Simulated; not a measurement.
# The cost of calculations on MgAg

The system is a periodic cell of composition MgAg. A run at the r²SCAN level (2 atoms, 14×14×12 k mesh) needed 24 s, on 1 thread of an Arm Neoverse V1. Every run below took under a minute.

Cell: 2 atoms, edges of 3.328, 3.328 and 3.351 Å, angles of 90°, 18.56 Å³ per atom. Single points with forces and stress, run with an electronic-structure code. Settings: a 14×14×12 k mesh; no spin polarisation. Each one ran with 1 thread of an Arm Neoverse V1.
- PBE (plane waves to 420 eV with PAW; also bands on a path, DOS, Bader charges, populations and fields on a grid): 27 s; no gap, pressure 0.0 GPa
- r²SCAN (plane waves to 500 eV with PAW): 24 s; no gap, pressure −1.9 GPa

No ratio is drawn from the two times, since the runs differ in settings.

The r²SCAN run was launched with `dft run input.yaml --threads 1 --pin off --max-ram 2560MiB --backend cpu --events-out ev --progress --plain --runs-dir out`.

Times are wall-clock times, each measured once on a shared host, where other jobs can slow it. The times of the program are those of a development build of December 2026. The results hold for the settings shown, and need not be converged.
